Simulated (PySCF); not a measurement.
# What BLYP and TPSSh cost for CGdO

CGdO has 3 atoms, and is taken here with a charge of +3 and with spin multiplicity 1. A run at the TPSSh level (61 basis functions) took 1.8 s in PySCF, on 2 threads of an Arm Neoverse V1, building on an earlier run.

Neighbour distances: Gd–C 2.59 Å, C–O 1.11 Å. Single points with forces, run with PySCF 2.14.0. Settings: Gd lcecp-1-SVP with ECP53, C def2-SVP, O def2-SVP (61 functions); density fitting; 7 f electrons in the core, outside the multiplicity; started from an earlier run. Each run used 2 threads of an Arm Neoverse V1.
- BLYP: 1.6 s; energy −147.68541 hartree, HOMO–LUMO gap 4.60 eV
- TPSSh: 1.8 s; energy −147.72744 hartree, HOMO–LUMO gap 6.10 eV

No ratio is drawn from the two times, because of a start from an earlier run.

The TPSSh run was launched with `OMP_NUM_THREADS=2 python run.py`.

Times are wall-clock times, each measured once on a shared host, where other jobs can slow it. The results hold for the settings shown, and need not be converged.
